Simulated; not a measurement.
# NaHCl at 2 levels of theory: results, times and hardware

NaHCl has 3 atoms, and is taken here as neutral and with spin multiplicity 2. A run at the PBE0-D4/aug-cc-pVTZ level (123 basis functions) took 10 s, on 1 thread of an Arm Neoverse N1. Every run below took under a minute.

Neighbour distances: Na–Cl 3.33 Å, Cl–H 1.39 Å. Single point with forces, run with an electronic-structure code. Settings: aug-cc-pVTZ (123 functions); unrestricted. PBE0-D4 took 10 s on 1 thread of an Arm Neoverse N1. Result: energy −622.85113 hartree, dipole 1.57 D.

Another geometry was used too. Neighbour distances: Na–Cl 2.30 Å, Cl–H 1.33 Å. Single point with forces, run with an electronic-structure code. Settings: def2-SVPD (53 functions); unrestricted. PBE-D4 took 1.8 s on 1 thread of an Intel Xeon Platinum 8488C (Sapphire Rapids). Result: energy −622.56244 hartree, dipole 1.34 D.

The PBE0-D4/aug-cc-pVTZ run was launched with `dft run input.yaml --threads 1 --pin off --max-ram 2560MiB --backend cpu --events-out ev --progress --plain --runs-dir out`.

Times are wall-clock times, each measured once on a host shared with other jobs, which makes it rough. The program was a development build of December 2026, and later builds may differ in speed. Unless noted, its times include a search for a lower state from other starts. The results hold for the settings shown, and need not be converged.
